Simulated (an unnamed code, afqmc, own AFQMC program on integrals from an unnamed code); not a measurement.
# What PBE and CCSDT(Q) cost for YSi

YSi has 2 atoms, and is taken here with a charge of +1 and with spin multiplicity 1. A run at the CCSDT(Q)/def2-TZVPP level (98 basis functions) finished in 24 s in the unnamed code, on one NVIDIA H100 GPU and 2 threads of an AMD EPYC 7R13 (Zen 3).

Neighbour distances: Y–Si 2.65 Å. Single points, computed with the unnamed code. Settings: core potential.

| Method | Basis | Energy (hartree) | Correlation energy (hartree) | Wall time | Hardware | Notes |
| --- | --- | --- | --- | --- | --- | --- |
| PBE | def2-TZVPP (98 functions) | −327.31378 | – | 33 s | 1 thread, AMD EPYC 7R13 (Zen 3) | unrestricted |
| r²SCAN | def2-TZVPP (98 functions) | −327.43949 | – | 1.7 min | 1 thread, AMD EPYC 7R13 (Zen 3) | unrestricted |
| HF | def2-TZVPP (98 functions) | −326.51634 | – | 25 s | 1 thread, AMD EPYC 7R13 (Zen 3) | unrestricted |
| B3LYP | def2-TZVPP (98 functions) | −327.48276 | – | 45 s | 1 thread, AMD EPYC 7R13 (Zen 3) | unrestricted |
| PBE0 | def2-TZVPP (98 functions) | −327.31772 | – | 34 s | 1 thread, AMD EPYC 7R13 (Zen 3) | unrestricted |
| ωB97M-V | def2-TZVPP (98 functions) | −327.34414 | – | 90 s | 1 thread, AMD EPYC 7R13 (Zen 3) | unrestricted |
| B2PLYP | def2-TZVPP (98 functions) | −327.18095 | – | 67 s | 1 thread, AMD EPYC 7R13 (Zen 3) | 9 frozen orbitals; unrestricted |
| RPA@PBE | def2-TZVPP (98 functions) | −326.72715 | −0.25711 | 43 s | 1 thread, AMD EPYC 7R13 (Zen 3) | 9 frozen orbitals; unrestricted |
| CCSD(T) | def2-TZVPP (98 functions) | −326.62913 | −0.16940 | 23 s | 1 thread, AMD EPYC 7R13 (Zen 3) | 9 frozen orbitals |
| CCSD(T) | def2-QZVPP (151 functions) | −326.64437 | −0.17600 | 28 s | 1 × NVIDIA H100 + 1 thread, AMD EPYC 7R13 (Zen 3) | 9 frozen orbitals |
| CCSDT(Q) | def2-TZVPP (98 functions) | −326.63452 | −0.17479 | 24 s | 1 × NVIDIA H100 + 2 threads, AMD EPYC 7R13 (Zen 3) | 9 frozen orbitals |

No ratio to PBE/def2-TZVPP is drawn for the higher levels, because of different hardware or settings or searches for a lower state. ⟨S²⟩ of the unrestricted determinant reaches 1.96, against 0.00 for a pure spin state. CCSDT(Q)/def2-TZVPP lies 5.39 millihartree below CCSD(T)/def2-TZVPP.

The geometry is the same as above. Single point, computed with afqmc (an in-house AFQMC program). Settings: def2-TZVP (77 functions); 6 correlated electrons; integrals made beforehand. AFQMC/CISD (phaseless, with the CISD trial state; statistical error 0.16 millihartree) result: energy −326.62466 hartree.

A busy host probably lengthened the run of AFQMC/CISD.

The CCSDT(Q)/def2-TZVPP run was launched with `dft run in.yaml --threads 2 --pin off --events-out ev --progress --plain --max-ram 16896MiB --backend cuda --devices 0, --max-vram 18GiB`.

Each time is the wall time of a single run on a shared host, where other jobs can slow it. Other jobs may have used the GPU too. The unnamed code was a development build of December 2026, and later builds may differ in speed. Unless noted, its times include a search for a lower state from other starts. The results hold for the settings shown, and need not be converged.
